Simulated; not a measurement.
# What PBE and CCSD(T) cost for C2H5OSi

C2H5OSi has 9 atoms, and is taken here with a charge of +1 and with spin multiplicity 1. A run at the CCSD(T)/def2-TZVPP level (205 basis functions) finished in 76 s, on 2 threads of an Arm Neoverse V1. Every run below took under five minutes.

Neighbour distances: Si–C 1.74 Å, C–O 1.44 to 1.48 Å, O–H 0.97 Å, C–H 1.09 Å. Single points, computed with an electronic-structure code. Settings: def2-TZVPP (205 functions). Each run used 2 threads of an Arm Neoverse V1.

| Method | Energy (hartree) | Correlation energy (hartree) | HOMO–LUMO gap (eV) | Wall time | Notes |
| --- | --- | --- | --- | --- | --- |
| PBE-D4 | −443.26563 | – | – | 2.3 s |  |
| r²SCAN-D4 | −443.47629 | – | – | 5.0 s |  |
| B3LYP-D4 | −443.63120 | – | – | 3.0 s |  |
| PBE0-D4 | −443.29761 | – | 3.92 | 3.3 s |  |
| ωB97M-V | −443.51736 | – | – | 11 s |  |
| CCSD(T) | −442.84954 | −0.72210 | – | 76 s | 8 frozen orbitals |

With matching settings and hardware, r²SCAN-D4 took about 2.2 times as long as PBE-D4, ωB97M-V about 4.8 times and CCSD(T) about 33 times.

The CCSD(T) run was launched with `dft run in.yaml --threads 2 --pin off --events-out ev --progress --plain --max-ram 4352MiB`.

Times are wall-clock times, each measured once on a host shared with other jobs, which makes it rough. The times of the program are those of a development build of December 2026. Unless noted, its times include a search for a lower state from other starts. The results hold for the settings shown, and need not be converged.
